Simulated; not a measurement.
# How long does r²SCAN take for ZnSnSiH2F?

ZnSnSiH2F (SMILES F[SiH]=[Sn][ZnH]) has 6 atoms, and is taken here as neutral and with spin multiplicity 2. A run at the r²SCAN-D4/def2-SVP level (99 basis functions) took 1.9 s, on 2 threads of an Intel Xeon 6975P-C (Granite Rapids). Every run below took under a minute.

Neighbour distances include: Zn–Sn 2.62 Å, Sn–Si 2.45 Å, Si–F 1.62 Å, Zn–H 1.60 Å. Single points, computed with an electronic-structure code. Settings: unrestricted. Each one ran with 2 threads of an Intel Xeon 6975P-C (Granite Rapids).

| Method | Basis | Energy (hartree) | Wall time | Notes |
| --- | --- | --- | --- | --- |
| r²SCAN-D4 | def2-SVP (99 functions) | −2383.80178 | 1.9 s | no search from other starts; core potential |
| HF | STO-3G (61 functions) | −8105.50392 | 45 s |  |

No ratio is drawn from the two times, since the runs differ in settings. ⟨S²⟩ of the unrestricted determinant reaches 2.63, against 0.75 for a pure spin state.

The r²SCAN-D4/def2-SVP run was launched with `dft run input.yaml --threads 2 --pin off --max-ram 4350MiB --events-out events.jsonl --progress --plain --runs-dir runs`.

Times are wall-clock times, each measured once on a host shared with other jobs, which makes it rough. The program was a development build of December 2026, and later builds may differ in speed. Unless noted, its times include a search for a lower state from other starts. The results hold for the settings shown, and need not be converged.
